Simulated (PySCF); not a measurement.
Timings for C6H9Cl: PBE, PBE0 and more

C6H9Cl (SMILES CC1=CCC(Cl)C1) has 16 atoms, and is taken here as neutral and with spin multiplicity 1. An NMR calculation at the PBE0/pcSseg-1 level (171 basis functions) needed 15 s in PySCF, on 1 thread of an AMD EPYC 9R14 (Zen 4). Every run below took under a minute.

Neighbour distances: C–Cl 1.79 Å, C–C 1.32 to 1.53 Å, C–H 1.08 to 1.09 Å. NMR calculations, run with PySCF 2.14.0 (with in-house routines). Settings: density fitting. Each one ran with 1 thread of an AMD EPYC 9R14 (Zen 4).

Method   Basis                     Mean C shielding (ppm)  Mean H shielding (ppm)  HOMO–LUMO gap (eV)  Wall time  Notes
HCTH407  6-31G (85 functions)      125.7                   29.99                   5.64                12 s
PBE      pcSseg-1 (171 functions)  104.9                   28.58                   5.41                23 s
PBE0     pcSseg-1 (171 functions)  110.0                   28.71                   7.55                15 s       also field gradients

No ratio to PBE/pcSseg-1 is drawn for PBE0/pcSseg-1, since the runs differ in settings.

Each time is the wall time of a single run on a host shared with other jobs, which makes it rough. The results hold for the settings shown, and need not be converged.
